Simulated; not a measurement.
# The cost of calculations on MgCdS2

The system is a crystal of composition MgCdS2. A run at the G₀W₀@PBE level (4 atoms, 4×4×2 k mesh) finished in 12 min, on 2 threads of an Arm Neoverse V2.

Cell: 4 atoms, space group P-4m2, edges of 4.087, 4.087 and 5.742 Å, angles of 90°, 23.98 Å³ per atom. Single points, run with an electronic-structure code. Settings: no spin polarisation.

| Method | Basis | k mesh | Gap (eV) | Pressure (GPa) | Largest force (eV/Å) | Wall time | Hardware | Notes |
| --- | --- | --- | --- | --- | --- | --- | --- | --- |
| PBE | PAW, 420 eV | 4×4×4 | 2.11 | 1.3 | 0.031 | 2.0 s | 4 threads, Arm Neoverse N1 | also forces and stress |
| r²SCAN | PAW, 500 eV | 6×6×4 | 2.63 | 0.0 | 0.000 | 11 s | 2 threads, Arm Neoverse V1 | also forces, stress and bands on a path |
| HSE06 | PAW, 420 eV | 4×4×2 | 3.16 | 0.2 | 0.002 | 24 s | 4 threads, Arm Neoverse N1 | also forces and stress |
| HSE06 | PAW, 420 eV | 4×4×4 | 3.16 | 0.2 | 0.004 | 78 s | 2 threads, Arm Neoverse V1 | also forces, stress, bands on a path and fields on a grid |
| PBE0 | PAW, 420 eV | 4×4×4 | 3.83 | 0.1 | 0.012 | 78 s | 2 threads, Arm Neoverse V1 | also forces, stress and bands on a path |
| G₀W₀@HSE06 | PAW, 420 eV | 4×4×2 | 3.80 | – | – | 4.7 min | 2 threads, Arm Neoverse V2 | 360 empty bands; screening to 140 eV; contour deformation |
| G₀W₀@LDA | PAW, 420 eV | 4×4×2 | 3.10 | – | – | 2.6 min | 2 threads, Arm Neoverse V2 | 360 empty bands; screening to 140 eV; contour deformation |
| G₀W₀@PBE | PAW, 420 eV | 4×4×2 | 3.27 | – | – | 12 min | 2 threads, Arm Neoverse V2 | 662 empty bands; screening to 210 eV; contour deformation |

No ratio to PBE is drawn for the higher levels, since the runs differ in hardware or settings. From PBE to HSE06 (4×4×4 mesh) the gap goes from 2.11 to 3.16 eV. The 3.80 eV of G₀W₀@HSE06 is a quasiparticle gap; its starting point has 3.16 eV.

Starting cell: 4 atoms, space group P-4m2, edges of 4.117, 4.117 and 5.782 Å, angles of 90°, 24.50 Å³ per atom. Relaxation of cell and atoms, run with an electronic-structure code. Settings: plane waves to 500 eV with PAW; a 6×6×4 k mesh; no spin polarisation. r²SCAN took 36 s on 2 threads of an Arm Neoverse V1. Result: relaxed volume 23.98 Å³/atom, gap 2.63 eV.

The G₀W₀@PBE run was launched with `dft run input.yaml --threads 2 --pin off --max-ram 3686MiB --backend cpu --events-out ev --progress --plain --runs-dir out`.

Each time is the wall time of a single run on a shared host, where other jobs can slow it. The times of the program are those of a development build of December 2026. Gaps are read on the k mesh, which can miss the band edges. The results hold for the settings shown, and need not be converged.
